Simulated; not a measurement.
# The cost of calculations on CH3AlClF

CH3AlClF has 7 atoms, and is taken here as neutral and with spin multiplicity 1. A run at the CCSD(T)/def2-TZVPP level (188 basis functions) took 51 s, on 2 threads of an Arm Neoverse V2. Every run below took under a minute.

Neighbour distances include: Al–Cl 2.72 Å, C–Cl 1.79 Å, C–F 1.35 Å, Al–H 1.66 Å. Single points, computed with an electronic-structure code. Settings: def2-TZVPP (188 functions). Hardware for each run: 2 threads of an Arm Neoverse V2.
- PBE-D4: 1.9 s; energy −841.93645 hartree
- r²SCAN-D4: 4.4 s; energy −842.27404 hartree
- B3LYP-D4: 2.6 s; energy −842.45392 hartree
- PBE0-D4: 2.8 s; energy −841.99652 hartree, HOMO–LUMO gap 4.01 eV
- ωB97M-V: 9.0 s; energy −842.31801 hartree
- CCSD(T) (12 frozen orbitals): 51 s; energy −841.24028 hartree, correlation energy −0.75210 hartree

With matching settings and hardware, r²SCAN-D4 took about 2.3 times as long as PBE-D4, ωB97M-V about 4.7 times and CCSD(T) about 27 times.

The CCSD(T) run was launched with `dft run in.yaml --threads 2 --pin off --events-out ev --progress --plain --max-ram 4352MiB`.

Each time is the wall time of a single run on a host shared with other jobs, which makes it rough. The times of the program are those of a development build of December 2026. Unless noted, its times include a search for a lower state from other starts. The results hold for the settings shown, and need not be converged.
